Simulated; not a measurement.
# The cost of calculations on C6H3Ga

C6H3Ga has 10 atoms, and is taken here as neutral and with spin multiplicity 3, which need not be its ground state. A run at the PBE0/def2-SVPD level (182 basis functions) took 58 s, on 2 threads of an Arm Neoverse V2. Every run below took under a minute.

Neighbour distances: Ga–C 2.07 Å, C–C 1.22 to 1.40 Å, C–H 1.07 to 1.10 Å. Single point, computed with an electronic-structure code. Settings: def2-SVPD (182 functions); unrestricted. PBE0 took 58 s on 2 threads of an Arm Neoverse V2. Result: energy −2154.10779 hartree.

Another geometry was used too. Neighbour distances: Ga–C 2.16 Å, C–C 1.21 to 1.39 Å, C–H 1.05 to 1.10 Å. Single point, run with an electronic-structure code. Settings: def2-SVP (131 functions); unrestricted; no search from other starts. r²SCAN-D4 took 9.0 s on 2 threads of an Arm Neoverse V2. Result: energy −2154.48310 hartree.

The PBE0/def2-SVPD run was launched with `dft run input.yaml --threads 2 --pin off --max-ram 6090MiB --events-out events.jsonl --progress --plain --runs-dir runs`.

Times are wall-clock times, each measured once on a shared host, where other jobs can slow it. The times of the program are those of a development build of December 2026. Unless noted, its times include a search for a lower state from other starts. Results belong to these settings; their convergence is not shown here.
